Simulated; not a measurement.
# The cost of calculations on ScGa3N2

The system is a crystal of composition ScGa3N2. A run at the r²SCAN level (6 atoms, 6×10×6 k mesh) finished in 2.8 min, on 1 thread of an Arm Neoverse N1. Every run below took under ten minutes.

Cell: 6 atoms, space group Pm, edges of 5.154, 3.151 and 5.678 Å, angles of 90°, 108.4° and 90°, 14.58 Å³ per atom. Single points with forces and stress, run with an electronic-structure code. Settings: a 6×10×6 k mesh; no spin polarisation. Each one ran with 1 thread of an Arm Neoverse N1.

| Method | Basis | Gap (eV) | Pressure (GPa) | Largest force (eV/Å) | Wall time | Notes |
| --- | --- | --- | --- | --- | --- | --- |
| PBE | PAW, 420 eV | none | 0.0 | 0.003 | 7.0 min | also bands on a path, DOS, Bader charges, populations and fields on a grid |
| r²SCAN | PAW, 500 eV | 0.07 | −3.5 | 0.250 | 2.8 min |  |

No ratio is drawn from the two times, since the runs differ in settings.

The r²SCAN run was launched with `dft run input.yaml --threads 1 --pin off --max-ram 2560MiB --backend cpu --events-out ev --progress --plain --runs-dir out`.

Each time is the wall time of a single run on a shared host, where other jobs can slow it. The program was a development build of December 2026, and later builds may differ in speed. Gaps are read on the k mesh, which can miss the band edges. Results belong to these settings; their convergence is not shown here.
